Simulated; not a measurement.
# Timings for CHAlCaFO: HF and r²SCAN

CHAlCaFO has 6 atoms, and is taken here with a charge of −1 and with spin multiplicity 1. A run at the r²SCAN-D4/def2-SVPD level (125 basis functions) finished in 3.9 s, on 2 threads of an Arm Neoverse V1. Every run below took under ten seconds.

Neighbour distances include: Ca–Al 2.76 Å, Ca–C 2.52 Å, Al–F 1.75 Å, Al–O 2.13 Å. Single points, run with an electronic-structure code. Hardware for each run: 2 threads of an Arm Neoverse V1.
- r²SCAN-D4 (def2-SVPD, 125 functions; no search from other starts): 3.9 s; energy −1133.28852 hartree
- HF (STO-3G, 38 functions): 0.42 s; energy −1118.51531 hartree

No cost ratio is given, since the runs differ in settings.

The r²SCAN-D4/def2-SVPD run was launched with `dft run input.yaml --threads 2 --pin off --max-ram 4350MiB --events-out events.jsonl --progress --plain --runs-dir runs`.

Each time is the wall time of a single run on a shared host, where other jobs can slow it. The times of the program are those of a development build of December 2026. Unless noted, its times include a search for a lower state from other starts. Results belong to these settings; their convergence is not shown here.
